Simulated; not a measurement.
What PBE0 and CCSD(T) cost for GaAlBSiH4

GaAlBSiH4 has 8 atoms, and is taken here with a charge of +1 and with spin multiplicity 1. A run at the CCSD(T)/def2-SVP level (102 basis functions) finished in 9.3 s, on 2 threads of an Intel Xeon Platinum 8259CL (Cascade Lake).

Neighbour distances include: Ga–Si 2.83 Å, Al–Si 2.40 Å, B–Si 1.93 Å, Al–B 2.09 Å. Single points, run with an electronic-structure code. Each one ran with 2 threads of an Intel Xeon Platinum 8259CL (Cascade Lake).

Method   Basis                       Energy (hartree)  Correlation energy (hartree)  HOMO–LUMO gap (eV)  Wall time  Notes
PBE0     def2-TZVPD (213 functions)  −2483.23942       –                             4.10                9.9 s      also forces
MP2      def2-TZVPP (219 functions)  −2481.34611       −0.49179                      –                   20 s       20 frozen orbitals
CCSD(T)  def2-SVP (102 functions)    −2480.88398       −0.49275                      –                   9.3 s      20 frozen orbitals

No ratio to PBE0/def2-TZVPD is drawn for MP2/def2-TZVPP or CCSD(T)/def2-SVP, since the runs differ in settings.

The CCSD(T)/def2-SVP run was launched with:
    dft run input.yaml --threads 2 --pin off --max-ram 4350MiB --events-out events.jsonl --progress --plain --runs-dir runs

Times are wall-clock times, each measured once on a shared host, where other jobs can slow it. The times of the program are those of a development build of December 2026. Unless noted, its times include a search for a lower state from other starts. The results hold for the settings shown, and need not be converged.
